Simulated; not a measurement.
# The cost of calculations on ZnBSiH2OF

ZnBSiH2OF (SMILES F[B]1O[SiH2][Zn]1) has 7 atoms, and is taken here as neutral and with spin multiplicity 1. A run at the CCSD(T)/def2-TZVPP level (227 basis functions) finished in 2.3 min, on 4 threads of an Arm Neoverse V2.

Neighbour distances include: Zn–Si 2.42 Å, Zn–B 2.13 Å, Si–O 1.73 Å, B–F 1.32 Å. Single points, run with an electronic-structure code. Each one ran with 4 threads of an Arm Neoverse V2.

| Method | Basis | Energy (hartree) | Correlation energy (hartree) | HOMO–LUMO gap (eV) | Dipole (D) | Wall time | Notes |
| --- | --- | --- | --- | --- | --- | --- | --- |
| LDA | def2-TZVPP (227 functions) | −2264.69464 | – | 2.13 | – | 1.4 s |  |
| BLYP-D4 | def2-TZVPP (227 functions) | −2270.25796 | – | 2.09 | – | 2.3 s |  |
| B97M-V | def2-TZVPP (227 functions) | −2269.70717 | – | 2.33 | – | 9.5 s |  |
| r²SCAN-D4 | def2-TZVPP (227 functions) | −2270.05213 | – | 2.52 | 2.68 | 6.0 s | also forces |
| HSE06-D4 | def2-TZVPP (227 functions) | −2269.58853 | – | 3.06 | – | 3.9 s |  |
| PBE0-D4 | def2-TZVPP (227 functions) | −2269.60561 | – | 3.81 | – | 3.3 s |  |
| ωB97X-V | def2-TZVPP (227 functions) | −2269.89614 | – | 7.71 | – | 9.0 s |  |
| PBE-QIDH | def2-TZVPP (227 functions) | −2269.23748 | – | – | – | 6.5 s | 17 frozen orbitals |
| MP2 | def2-QZVPP (401 functions) | −2268.40181 | −1.28913 | – | – | 20 s | 17 frozen orbitals |
| RPA@PBE | def2-TZVPP (227 functions) | −2268.69291 | −1.73535 | – | – | 6.0 s | 17 frozen orbitals |
| CCSD(T) | def2-TZVPP (227 functions) | −2268.26534 | −1.21186 | – | – | 2.3 min | 17 frozen orbitals |

With matching settings and hardware, PBE-QIDH/def2-TZVPP took about 4.6 times as long as LDA/def2-TZVPP, RPA@PBE/def2-TZVPP about 4.3 times and CCSD(T)/def2-TZVPP about 98 times. No ratio to LDA/def2-TZVPP is drawn for r²SCAN-D4/def2-TZVPP or MP2/def2-QZVPP, since the runs differ in settings.

The CCSD(T)/def2-TZVPP run was launched with `dft run in.yaml --threads 4 --pin off --events-out ev --progress --plain --max-ram 10444MiB`.

Times are wall-clock times, each measured once on a host shared with other jobs, which makes it rough. The times of the program are those of a development build of December 2026. Unless noted, its times include a search for a lower state from other starts. The results hold for the settings shown, and need not be converged.
